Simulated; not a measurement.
# The cost of calculations on GeSiH4SOCl2

GeSiH4SOCl2 (SMILES O[SiH](Cl)[S][GeH2][Cl]) has 10 atoms, and is taken here as neutral and with spin multiplicity 1. A run at the CCSD(T)/def2-TZVPP level (303 basis functions) finished in 7.0 s, on one NVIDIA H100 GPU and 2 threads of an AMD EPYC 7R13 (Zen 3).

Neighbour distances include: Ge–Cl 2.15 Å, Ge–S 2.22 Å, Si–Cl 2.05 Å, Si–S 2.13 Å. Single points, run with an electronic-structure code. Each one ran with one NVIDIA H100 GPU and 2 threads of an AMD EPYC 7R13 (Zen 3).

| Method | Basis | Energy (hartree) | Correlation energy (hartree) | HOMO–LUMO gap (eV) | Dipole (D) | Wall time | Notes |
| --- | --- | --- | --- | --- | --- | --- | --- |
| PBE-D4 | def2-TZVPP (303 functions) | −3761.92801 | – | 5.02 | 2.18 | 3.6 s | also forces |
| r²SCAN-D4 | def2-TZVPP (303 functions) | −3762.86035 | – | 5.59 | 2.25 | 3.9 s | also forces |
| B3LYP-D4 | def2-TZVPP (303 functions) | −3763.14242 | – | 6.63 | 2.26 | 5.0 s | also forces |
| PBE0-D4 | def2-TZVPP (303 functions) | −3762.11913 | – | 7.18 | – | 5.0 s |  |
| ωB97X-V | def2-TZVPP (303 functions) | −3762.55518 | – | 11.62 | – | 4.2 s |  |
| B2PLYP | def2-TZVPP (303 functions) | −3762.08776 | – | – | – | 2.9 s | 30 frozen orbitals |
| MP2 | def2-QZVPP (546 functions) | −3759.92539 | −1.51244 | – | – | 4.8 s | 30 frozen orbitals |
| CCSD(T) | def2-TZVPP (303 functions) | −3759.59349 | −1.27198 | – | – | 7.0 s | 30 frozen orbitals |

No ratio to PBE-D4/def2-TZVPP is drawn for the higher levels, because of different settings or a GPU on a shared host.

The CCSD(T)/def2-TZVPP run was launched with `dft run in.yaml --threads 2 --pin off --events-out ev --progress --plain --max-ram 22528MiB --backend cuda --devices 0, --max-vram 18GiB`.

Times are wall-clock times, each measured once on a host shared with other jobs, which makes it rough. Other jobs may have used the GPU too. The times of the program are those of a development build of December 2026. Unless noted, its times include a search for a lower state from other starts. The results hold for the settings shown, and need not be converged.
